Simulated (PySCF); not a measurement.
# MnOCl4: results and run times by method

MnOCl4 (SMILES [O]=[Mn-]([Cl])([Cl])([Cl])[Cl]) has 6 atoms, and is taken here with a charge of −1 and with spin multiplicity 1. A run at the B3LYP/6-31G* level (120 basis functions) took 4.4 min in PySCF, on 1 thread of an Intel Xeon at 2.5 GHz (Skylake/Cascade Lake).

Neighbour distances: Mn–Cl 2.15 Å, Mn–O 1.47 Å. Single points with forces, run with PySCF 2.14.0. Each run used 1 thread of an Intel Xeon at 2.5 GHz (Skylake/Cascade Lake).
- HF (6-31G**, 120 functions): 2.6 min; energy −3062.09727 hartree, HOMO–LUMO gap 2.58 eV
- B3LYP (6-31G*, 120 functions): 4.4 min; energy −3067.07225 hartree, HOMO–LUMO gap 2.96 eV
- CAM-B3LYP (6-31G**, 120 functions): 13 min; energy −3067.06384 hartree, HOMO–LUMO gap 5.85 eV
- PBE0 (def2-SVP, 117 functions): 11 min; energy −3065.48901 hartree, HOMO–LUMO gap 3.35 eV

At the same numerical settings on the same kind of machine, CAM-B3LYP/6-31G** took about 5.1 times as long as HF/6-31G**. No ratio to HF/6-31G** is drawn for B3LYP/6-31G* or PBE0/def2-SVP, since the runs differ in settings.

The B3LYP/6-31G* run was launched with `OMP_NUM_THREADS=1 python job.py`.

Each time is the wall time of a single run on a host shared with other jobs, which makes it rough. Results belong to these settings; their convergence is not shown here.
